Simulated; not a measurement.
# How long does r²SCAN take for C2H8BGa?

C2H8BGa has 12 atoms, and is taken here as neutral and with spin multiplicity 1. A run at the r²SCAN-D4/def2-SVP level (114 basis functions) took 1.9 s, on 2 threads of an Arm Neoverse V2. Every run below took under ten seconds.

Neighbour distances include: Ga–B 2.57 Å, B–C 1.59 Å, Ga–H 1.89 Å, C–H 1.09 Å. Single points, run with an electronic-structure code. Each run used 2 threads of an Arm Neoverse V2.

| Method | Basis | Energy (hartree) | Wall time | Notes |
| --- | --- | --- | --- | --- |
| r²SCAN-D4 | def2-SVP (114 functions) | −2030.27256 | 1.9 s | no search from other starts |
| HF | STO-3G (41 functions) | −2004.59630 | 0.66 s |  |

No cost ratio is given, since the runs differ in settings.

The r²SCAN-D4/def2-SVP run was launched with `dft run input.yaml --threads 2 --pin off --max-ram 4350MiB --events-out events.jsonl --progress --plain --runs-dir runs`.

Times are wall-clock times, each measured once on a host shared with other jobs, which makes it rough. The program was a development build of December 2026, and later builds may differ in speed. Unless noted, its times include a search for a lower state from other starts. The results hold for the settings shown, and need not be converged.
